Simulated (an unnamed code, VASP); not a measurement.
# The cost of calculations on YCoGe

The system is a crystal of composition YCoGe. A relaxation of cell and atoms at the r²SCAN level (12 atoms, 6×8×6 k mesh) took 50 min in the unnamed code, on 8 threads of an Arm Neoverse N1, building on an earlier run.

Starting cell: 12 atoms, space group Pnma, edges of 6.990, 4.239 and 7.222 Å, angles of 90°, 17.83 Å³ per atom. Relaxation of cell and atoms, run with the unnamed code. Further output: populations. Settings: plane waves to 500 eV with PAW; a 6×8×6 k mesh; spin-polarised; started from an earlier run. r²SCAN took 50 min on 8 threads of an Arm Neoverse N1. Result: relaxed volume 17.85 Å³/atom, no gap, net moment 0.59 μB.

Another cell: 12 atoms, space group Pnma, edges of 6.993, 4.239 and 7.219 Å, angles of 90°, 17.83 Å³ per atom. Single point with forces, stress, populations and field gradients, computed with VASP 6.6.1. Settings: plane waves to 520 eV with PAW (Co, Ge_d, Y_sv); a 2×3×2 k mesh; spin-polarised; PBEsol. Result: no gap, pressure −6.1 GPa, largest force 0.201 eV/Å, net moment 0.78 μB.

The r²SCAN run was launched with `dft run input.yaml --threads 8 --pin off --max-ram 22528MiB --backend cpu --events-out ev --progress --plain --runs-dir out`.

Times are wall-clock times, each measured once on a shared host, where other jobs can slow it. The times of the unnamed code are those of a development build of December 2026. With spin, its times can include a search for a lower state. The 2×3×2 mesh is coarse, and a denser one would cost more. Results belong to these settings; their convergence is not shown here.
